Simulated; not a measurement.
# Timings for KBa2Cl3: PBE and r²SCAN

The system is a crystal of composition KBa2Cl3. A run at the r²SCAN level (6 atoms, 6×6×8 k mesh) needed 39 s, on 1 thread of an Intel Xeon Platinum 8259CL (Cascade Lake). Every run below took under five minutes.

Cell: 6 atoms, space group P6/mmm, edges of 7.549, 7.549 and 4.617 Å, angles of 90°, 90° and 120°, 37.98 Å³ per atom. Single points with forces and stress, computed with an electronic-structure code. Settings: a 6×6×8 k mesh; no spin polarisation. Hardware for each run: 1 thread of an Intel Xeon Platinum 8259CL (Cascade Lake).

| Method | Basis | Gap (eV) | Pressure (GPa) | Wall time | Notes |
| --- | --- | --- | --- | --- | --- |
| PBE | PAW, 420 eV | none | 0.0 | 2.0 min | also bands on a path, DOS, Bader charges and populations |
| r²SCAN | PAW, 500 eV | none | −0.3 | 39 s |  |

No cost ratio is given, since the runs differ in settings.

The r²SCAN run was launched with `dft run input.yaml --threads 1 --pin off --max-ram 2560MiB --backend cpu --events-out ev --progress --plain --runs-dir out`.

Each time is the wall time of a single run on a shared host, where other jobs can slow it. The program was a development build of December 2026, and later builds may differ in speed. Results belong to these settings; their convergence is not shown here.
